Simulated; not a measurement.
C3H3FO at 2 levels of theory: results, times and hardware

C3H3FO has 8 atoms, and is taken here with a charge of −1 and with spin multiplicity 2. A run at the BHLYP-D4/def2-TZVPD level (218 basis functions) took 15 s, on 2 threads of an Arm Neoverse V2. Every run below took under five minutes.

Neighbour distances: C–F 1.34 Å, C–O 1.41 Å, C–C 1.14 Å, C–H 1.00 to 1.15 Å. The geometry need not be a minimum. Single point with forces, computed with an electronic-structure code. Settings: def2-TZVPD (218 functions); unrestricted. BHLYP-D4 took 15 s on 2 threads of an Arm Neoverse V2. Result: energy −290.98766 hartree.

Another geometry was used too. Neighbour distances: C–F 1.35 Å, C–O 1.29 to 1.36 Å, C–C 1.24 Å, C–H 1.06 to 1.12 Å. The geometry need not be a minimum. Single point, computed with an electronic-structure code. Settings: aug-cc-pVTZ (299 functions); unrestricted. SVWN5 took 90 s on 2 threads of an Arm Neoverse V2. Result: energy −288.95501 hartree.

The BHLYP-D4/def2-TZVPD run was launched with:
    dft run in.yaml --threads 2 --pin off --events-out ev --progress --plain --max-ram 4352MiB

Times are wall-clock times, each measured once on a shared host, where other jobs can slow it. The program was a development build of December 2026, and later builds may differ in speed. Unless noted, its times include a search for a lower state from other starts. Results belong to these settings; their convergence is not shown here.
